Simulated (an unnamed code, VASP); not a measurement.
# Mg2SO: results and run times by method

The system is a crystal of composition Mg2SO. A run at the G₀W₀@PBE level (4 atoms, 4×4×4 k mesh) needed 4.1 min in the unnamed code, on 2 threads of an Arm Neoverse V1.

Cell: 4 atoms, space group R-3m, edges of 5.826 Å, angles of 33.3°, 13.28 Å³ per atom. Single points, run with the unnamed code. Settings: no spin polarisation.

| Method | Basis | k mesh | Gap (eV) | Pressure (GPa) | Largest force (eV/Å) | Correlation energy (eV/atom) | Wall time | Hardware | Notes |
| --- | --- | --- | --- | --- | --- | --- | --- | --- | --- |
| PBE | PAW, 420 eV | 10×10×10 | 1.00 | 2.5 | 0.004 | – | 4.2 s | 2 threads, Arm Neoverse V1 | also forces, stress and bands on a path |
| r²SCAN | PAW, 500 eV | 8×8×8 | 1.63 | 0.0 | 0.001 | – | 5.9 s | 2 threads, Arm Neoverse V1 | also forces and stress |
| HSE06 | PAW, 420 eV | 4×4×4 | 2.05 | −0.2 | 0.028 | – | 13 s | 4 threads, Arm Neoverse N1 | also forces and stress |
| HSE06 | PAW, 420 eV | 6×6×6 | 2.05 | −0.4 | 0.034 | – | 1.8 min | 2 threads, Arm Neoverse V1 | also forces, stress, bands on a path and fields on a grid |
| PBE0 | PAW, 420 eV | 6×6×6 | 2.75 | −0.4 | 0.030 | – | 1.8 min | 2 threads, Arm Neoverse V1 | also forces, stress, bands on a path and fields on a grid |
| RPA@PBE | norm-conserving potentials, 1240 eV | 4×4×4 | – | – | – | −10.763 | 19 min | 1 × NVIDIA H100 + 2 threads, AMD EPYC 7R13 (Zen 3) | response to 298 eV, extrapolated; also fields on a grid |
| G₀W₀@HSE06 | PAW, 420 eV | 4×4×4 | 3.16 | – | – | – | 2.7 min | 2 threads, Arm Neoverse V1 | 199 empty bands; screening to 140 eV; contour deformation |
| G₀W₀@PBE | PAW, 420 eV | 4×4×4 | 2.71 | – | – | – | 4.1 min | 2 threads, Arm Neoverse V1 | 366 empty bands; screening to 210 eV; contour deformation |
| G₀W₀@r²SCAN | PAW, 500 eV | 4×4×4 | 2.96 | – | – | – | 91 s | 2 threads, Arm Neoverse V1 | 199 empty bands; screening to 140 eV; contour deformation |

No ratio to PBE is drawn for the higher levels, since the runs differ in hardware or settings. The 3.16 eV of G₀W₀@HSE06 is a quasiparticle gap; its starting point has 2.05 eV.

The cell is the same as above. Single points, run with VASP 6.6.1. Settings: no spin polarisation.

| Method | Basis | k mesh | Gap (eV) | Pressure (GPa) | Largest force (eV/Å) | Notes |
| --- | --- | --- | --- | --- | --- | --- |
| PBE | PAW (Mg, O, S), 520 eV | 10×10×10 | 0.97 | 2.0 | 0.008 | also forces and stress |
| r²SCAN | PAW (Mg, O, S), 520 eV | 10×10×10 | 1.60 | −0.7 | 0.009 | also forces and stress |
| HSE06 | PAW (Mg, O, S), 520 eV | 4×4×4 | 2.01 | −0.6 | 0.017 | also forces and stress |
| G₀W₀@PBE | PAW (Mg_GW, O_GW, S_GW), 500 eV | 4×4×4 | 2.63 | – | – | 207 bands; screening to 140 eV; PRECFOCK = Fast |

From PBE to r²SCAN the gap goes from 0.97 to 1.60 eV. The 2.63 eV of G₀W₀@PBE is a quasiparticle gap; its starting point has 0.95 eV.

Starting cell: 4 atoms, space group R-3m, edges of 5.877 Å, angles of 33.3°, 13.60 Å³ per atom. Relaxation of cell and atoms, run with VASP 6.6.1. Settings: plane waves to 600 eV with PAW (Mg, O, S); an 8×8×8 k mesh; no spin polarisation; r²SCAN. Result: relaxed volume 13.19 Å³/atom, gap 1.61 eV.

The G₀W₀@PBE (unnamed code) run was launched with `dft run input.yaml --threads 2 --pin off --max-ram 3686MiB --backend cpu --events-out ev --progress --plain --runs-dir out`.

Each time is the wall time of a single run on a shared host, where other jobs can slow it. Other jobs may have used the GPU too. The times of the unnamed code are those of a development build of December 2026. Gaps are read on the k mesh, which can miss the band edges. The results hold for the settings shown, and need not be converged.
